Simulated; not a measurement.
# CH3BS at 2 levels of theory: results, times and hardware

CH3BS (SMILES CB=S) has 6 atoms, and is taken here as neutral and with spin multiplicity 3, which need not be its ground state. A run at the PBE0/def2-TZVPD level (147 basis functions) needed 49 s, on 2 threads of an Arm Neoverse V2. Every run below took under a minute.

Neighbour distances: B–S 1.61 Å, B–C 1.52 Å, C–H 1.09 Å. Single point, run with an electronic-structure code. Settings: def2-TZVPD (147 functions); unrestricted. PBE0 took 49 s on 2 threads of an Arm Neoverse V2. Result: energy −462.62501 hartree.

Another geometry was used too. Neighbour distances: B–S 1.60 Å, B–C 1.54 Å, C–H 1.09 Å. Single point, run with an electronic-structure code. Settings: def2-SVP (61 functions); unrestricted; no search from other starts. r²SCAN-D4 took 6.6 s on 2 threads of an Arm Neoverse V2. Result: energy −462.56779 hartree.

The PBE0/def2-TZVPD run was launched with `dft run input.yaml --threads 2 --pin off --max-ram 4350MiB --events-out events.jsonl --progress --plain --runs-dir runs`.

Times are wall-clock times, each measured once on a host shared with other jobs, which makes it rough. The program was a development build of December 2026, and later builds may differ in speed. Unless noted, its times include a search for a lower state from other starts. Results belong to these settings; their convergence is not shown here.
